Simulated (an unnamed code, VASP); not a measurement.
# The cost of calculations on TlAl2As3

The system is a crystal of composition TlAl2As3. A relaxation of cell and atoms at the r²SCAN+rVV10 level (6 atoms, 8×8×8 k mesh) finished in 93 s in the unnamed code, on 2 threads of an AMD EPYC 7R13 (Zen 3).

Starting cell: 6 atoms, space group Immm, edges of 6.819 Å, angles of 147.9°, 133.4° and 57.7°, 20.25 Å³ per atom. Relaxation of cell and atoms, computed with the unnamed code. Settings: plane waves to 500 eV with PAW; an 8×8×8 k mesh; no spin polarisation. r²SCAN+rVV10 took 93 s on 2 threads of an AMD EPYC 7R13 (Zen 3). Result: relaxed volume 20.38 Å³/atom, no gap.

The cell is the same as at the start above. Single point with forces and stress, computed with VASP 6.6.1. Settings: plane waves to 500 eV with PAW (Al, As, Tl_d); a 6×6×6 k mesh; no spin polarisation; PBEsol. Result: no gap, pressure 0.2 GPa, largest force 0.012 eV/Å.

The r²SCAN+rVV10 run was launched with `dft run input.yaml --threads 2 --pin off --max-ram 20275MiB --backend cpu --events-out ev --progress --plain --runs-dir out`.

Times are wall-clock times, each measured once on a shared host, where other jobs can slow it. The unnamed code was a development build of December 2026, and later builds may differ in speed. The results hold for the settings shown, and need not be converged.
